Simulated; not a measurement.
How long does CCSD(T) take for CH5NOSSi?

CH5NOSSi has 10 atoms, and is taken here as neutral and with spin multiplicity 1. A run at the CCSD(T)/def2-TZVPP level (247 basis functions) finished in 2.4 min, on 4 threads of an Arm Neoverse V1.

Neighbour distances include: Si–S 2.20 Å, Si–N 1.95 Å, C–O 1.33 Å, C–N 1.27 Å. Single points, run with an electronic-structure code. Each run used 4 threads of an Arm Neoverse V1.

Method     Basis                       Energy (hartree)  Correlation energy (hartree)  HOMO–LUMO gap (eV)  Dipole (D)  Wall time  Notes
PBE-D4     def2-TZVPP (247 functions)  −858.36184        –                             2.10                6.54        2.5 s      also forces
r²SCAN-D4  def2-TZVPP (247 functions)  −858.72134        –                             2.37                6.80        4.8 s      also forces
B3LYP-D4   def2-TZVPP (247 functions)  −858.91883        –                             3.52                6.84        4.5 s      also forces
PBE0-D4    def2-TZVPP (247 functions)  −858.41987        –                             3.93                –           3.1 s
ωB97X-V    def2-TZVPP (247 functions)  −858.69682        –                             8.25                –           8.0 s
B2PLYP     def2-TZVPP (247 functions)  −858.48782        –                             –                   –           6.0 s      13 frozen orbitals
MP2        def2-QZVPP (461 functions)  −857.63332        −0.96583                      –                   –           21 s       13 frozen orbitals
CCSD(T)    def2-TZVPP (247 functions)  −857.62203        −0.98257                      –                   –           2.4 min    13 frozen orbitals

At the same numerical settings on the same kind of machine, r²SCAN-D4/def2-TZVPP took about 1.9 times as long as PBE-D4/def2-TZVPP, and B3LYP-D4/def2-TZVPP about 1.8 times. No ratio to PBE-D4/def2-TZVPP is drawn for the other higher levels, since the runs differ in settings.

The CCSD(T)/def2-TZVPP run was launched with:
    dft run in.yaml --threads 4 --pin off --events-out ev --progress --plain --max-ram 10444MiB

Each time is the wall time of a single run on a shared host, where other jobs can slow it. The program was a development build of December 2026, and later builds may differ in speed. Unless noted, its times include a search for a lower state from other starts. Results belong to these settings; their convergence is not shown here.
